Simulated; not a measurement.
# The cost of calculations on BSbS

BSbS (SMILES B#[S]#[Sb]) has 3 atoms, and is taken here as neutral and with spin multiplicity 1. A run at the r²SCAN-D4/def2-SVP level (58 basis functions) finished in 5.7 s, on 1 thread of an Arm Neoverse N1. Every run below took under ten seconds.

Neighbour distances: Sb–S 2.53 Å, B–S 1.65 Å. Single points, run with an electronic-structure code. Each one ran with 1 thread of an Arm Neoverse N1.

| Method | Basis | Energy (hartree) | Wall time | Notes |
| --- | --- | --- | --- | --- |
| r²SCAN-D4 | def2-SVP (58 functions) | −663.05220 | 5.7 s | no search from other starts; core potential |
| HF | STO-3G (41 functions) | −6668.72941 | 1.6 s |  |

No cost ratio is given, since the runs differ in settings.

The r²SCAN-D4/def2-SVP run was launched with `dft run input.yaml --threads 1 --pin off --max-ram 2610MiB --events-out events.jsonl --progress --plain --runs-dir runs`.

Each time is the wall time of a single run on a host shared with other jobs, which makes it rough. The times of the program are those of a development build of December 2026. Unless noted, its times include a search for a lower state from other starts. Results belong to these settings; their convergence is not shown here.
